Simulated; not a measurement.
C12H9NO2Te: results and run times by method

C12H9NO2Te (SMILES O=C(O)C1=C[Te]c2c([nH]c3ccccc23)C1) has 25 atoms, and is taken here as neutral and with spin multiplicity 1. A run at the PBE0-D4/def2-TZVP level (569 basis functions) needed 22 s, on 8 threads of an Intel Xeon Platinum 8259CL (Cascade Lake). Every run below took under a minute.

Neighbour distances include: C–Te 2.09 to 2.10 Å, C–O 1.21 to 1.35 Å, C–N 1.37 Å, C–C 1.34 to 1.51 Å. Single points, run with an electronic-structure code. Hardware for each run: 8 threads of an Intel Xeon Platinum 8259CL (Cascade Lake).

Method     Basis                     Energy (hartree)  HOMO–LUMO gap (eV)  Wall time  Notes
r²SCAN-D4  def2-SVP (281 functions)  −935.18195        2.75                6.9 s      no search from other starts; core potential
HF         STO-3G (111 functions)    −7202.63538       –                   2.0 s

No cost ratio is given, since the runs differ in settings.

Another geometry was used too. Neighbour distances include: C–Te 2.10 to 2.11 Å, C–O 1.22 to 1.36 Å, C–N 1.38 to 1.39 Å, C–C 1.36 to 1.52 Å. Single point, computed with an electronic-structure code. Settings: def2-TZVP (569 functions); core potential. PBE0-D4 took 22 s on 8 threads of an Intel Xeon Platinum 8259CL (Cascade Lake). Result: energy −935.45581 hartree.

The PBE0-D4/def2-TZVP run was launched with:
    dft run input.yaml --threads 8 --pin off --max-ram 13920MiB --events-out events.jsonl --progress --plain --runs-dir runs

Times are wall-clock times, each measured once on a shared host, where other jobs can slow it. The program was a development build of December 2026, and later builds may differ in speed. Unless noted, its times include a search for a lower state from other starts. The results hold for the settings shown, and need not be converged.
